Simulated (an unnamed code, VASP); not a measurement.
# The cost of calculations on Ti2C

The system is a slab of composition Ti2C. A run at the r²SCAN level (3 atoms, 18×18×1 k mesh) needed 19 min in VASP, with 1 MPI rank on an Intel Xeon.

Cell: 3 atoms, edges of 3.006, 3.006 and 30.000 Å, angles of 90°, 90° and 120°. Single points with forces and stress, run with VASP 6.6.1. Settings: an 18×18×1 k mesh; no spin polarisation.
- PBE-D3(BJ) (plane waves to 520 eV with PAW (C, Ti_sv)): 3.8 min with 1 MPI rank on an AMD EPYC (Zen 5); no gap, largest force 0.022 eV/Å
- r²SCAN (plane waves to 580 eV with PAW (C, Ti_sv)): 19 min with 1 MPI rank on an Intel Xeon; no gap, largest force 0.094 eV/Å

No cost ratio is given, since the runs differ in hardware and settings. The time of r²SCAN includes a first step with PBE, which took 4.9 min.

Another structure of this composition, at the start: 3 atoms, edges of 3.068, 3.068 and 22.000 Å, angles of 90°, 90° and 120°. Relaxation of the atoms and part of the cell, computed with the unnamed code. Settings: plane waves to 500 eV with PAW; a 12×12×1 k mesh; no spin polarisation; r²SCAN. Result: no gap.

Each step of the r²SCAN (VASP) run was launched with `mpirun -np 1 vasp_std > vasp.out`.

Each time is the wall time of a single run on a shared host, where other jobs can slow it. The unnamed code was a development build of December 2026. Results belong to these settings; their convergence is not shown here.
